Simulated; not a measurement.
How long does HSE06 take for CH5B2NO?

CH5B2NO (SMILES BB(O)N=C) has 10 atoms, and is taken here as neutral and with spin multiplicity 3, which need not be its ground state. A run at the HSE06/6-31G level (55 basis functions) needed 1.3 s, on 2 threads of an AMD EPYC 9B14. Every run below took under a minute.

Neighbour distances include: B–O 1.38 Å, C–N 1.25 Å, B–N 1.40 Å, B–B 1.69 Å. Single point with forces, run with an electronic-structure code. Settings: 6-31G (55 functions); unrestricted; no search from other starts. HSE06 took 1.3 s on 2 threads of an AMD EPYC 9B14. Result: energy −220.32182 hartree, dipole 1.55 D.

Another geometry was used too. Neighbour distances include: B–O 1.80 Å, C–N 1.53 Å, B–N 1.29 Å, B–B 1.62 Å. The geometry need not be a minimum. Single point with forces, computed with an electronic-structure code. Settings: cc-pVDZ (95 functions); unrestricted. ωB97 took 11 s on 2 threads of an AMD EPYC 9B14. Result: energy −220.09407 hartree, dipole 3.10 D.

The HSE06/6-31G run was launched with:
    dft run in.yaml --threads 2 --pin off --events-out ev --progress --plain --max-ram 4352MiB

Times are wall-clock times, each measured once on a host shared with other jobs, which makes it rough. The times of the program are those of a development build of December 2026. Unless noted, its times include a search for a lower state from other starts. The results hold for the settings shown, and need not be converged.
